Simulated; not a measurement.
# How long does r²SCAN take for RuSe2?

The system is a crystal of composition RuSe2. A relaxation of cell and atoms at the r²SCAN+rVV10 level (3 atoms, 6×6×6 k mesh) needed 15 s, on 2 threads of an Arm Neoverse V2. Every run below took under five minutes.

Starting cell: 3 atoms, space group Fm-3m, edges of 4.227 Å, angles of 60°, 17.80 Å³ per atom. Relaxation of cell and atoms, run with an electronic-structure code. Settings: plane waves to 500 eV with PAW; a 6×6×6 k mesh; no spin polarisation. r²SCAN+rVV10 took 15 s on 2 threads of an Arm Neoverse V2. Result: relaxed volume 18.17 Å³/atom, no gap.

Starting cell: 6 atoms, space group P1, edges of 8.428, 4.241 and 4.246 Å, angles of 59.1°, 59.9° and 60.7°, 17.84 Å³ per atom. Relaxation of cell and atoms, computed with an electronic-structure code. Further output: fields on a grid. Settings: plane waves to 420 eV with PAW; a 6×6×6 k mesh; no spin polarisation. PBEsol took 2.8 min on 2 threads of an Arm Neoverse V2. Result: relaxed volume 17.80 Å³/atom, no gap.

The r²SCAN+rVV10 run was launched with `dft run input.yaml --threads 2 --pin off --max-ram 2211MiB --backend cpu --events-out ev --progress --plain --runs-dir out`.

Each time is the wall time of a single run on a shared host, where other jobs can slow it. The times of the program are those of a development build of December 2026. The results hold for the settings shown, and need not be converged.
